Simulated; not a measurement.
# C4HIrO4: results and run times by method

C4HIrO4 has 10 atoms, and is taken here as neutral and with spin multiplicity 3, which need not be its ground state. A run at the MP2/def2-TZVP level (294 basis functions) needed 18 s, on 4 threads of an Intel Xeon Platinum 8259CL (Cascade Lake), building on an earlier run. Every run below took under a minute.

Neighbour distances: Ir–C 1.90 to 2.05 Å, C–O 1.15 to 1.17 Å, Ir–H 1.63 Å. Single points, computed with an electronic-structure code. Settings: def2-TZVP (294 functions); unrestricted; no search from other starts; core potential; started from an earlier run. Each run used 4 threads of an Intel Xeon Platinum 8259CL (Cascade Lake).

| Method | Energy (hartree) | Correlation energy (hartree) | Wall time | Notes |
| --- | --- | --- | --- | --- |
| PBE-D4 | −558.08928 | – | 7.0 s |  |
| B97M-V | −558.38646 | – | 21 s |  |
| r²SCAN-D4 | −558.33503 | – | 12 s |  |
| B3LYP-D4 | −558.53852 | – | 14 s |  |
| CAM-B3LYP-D4 | −558.25573 | – | 19 s |  |
| PBE0-D4 | −557.98436 | – | 15 s |  |
| PBE-QIDH | −557.73765 | – | 20 s | 8 frozen orbitals |
| MP2 | −557.17544 | −2.02173 | 18 s | 8 frozen orbitals |

No ratio to PBE-D4 is drawn for the higher levels, because of a start from an earlier run.

The MP2 run was launched with `dft run in.yaml --threads 4 --pin off --events-out ev --progress --plain --max-ram 8704MiB`.

Each time is the wall time of a single run on a host shared with other jobs, which makes it rough. The times of the program are those of a development build of December 2026. Results belong to these settings; their convergence is not shown here.
